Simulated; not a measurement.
# What HF and r²SCAN cost for CH4AlClIn

CH4AlClIn has 8 atoms, and is taken here with a charge of +1 and with spin multiplicity 1. A run at the r²SCAN-D4/def2-SVP level (96 basis functions) took 1.6 s, on 1 thread of an Intel Xeon 6975P-C (Granite Rapids). Every run below took under ten seconds.

Neighbour distances: Al–Cl 2.00 Å, Al–C 2.05 Å, Al–H 1.52 Å, C–H 1.10 Å. No bond of normal length joins CH4AlCl and In, which come within 2.75 Å. Single points, run with an electronic-structure code. Hardware for each run: 1 thread of an Intel Xeon 6975P-C (Granite Rapids).

| Method | Basis | Energy (hartree) | HOMO–LUMO gap (eV) | Wall time | Notes |
| --- | --- | --- | --- | --- | --- |
| r²SCAN-D4 | def2-SVP (96 functions) | −932.85734 | 3.53 | 1.6 s | no search from other starts; core potential |
| HF | STO-3G (54 functions) | −6416.15675 | – | 0.48 s |  |

No cost ratio is given, since the runs differ in settings.

The r²SCAN-D4/def2-SVP run was launched with `dft run input.yaml --threads 1 --pin off --max-ram 2610MiB --events-out events.jsonl --progress --plain --runs-dir runs`.

Times are wall-clock times, each measured once on a host shared with other jobs, which makes it rough. The times of the program are those of a development build of December 2026. Unless noted, its times include a search for a lower state from other starts. Results belong to these settings; their convergence is not shown here.
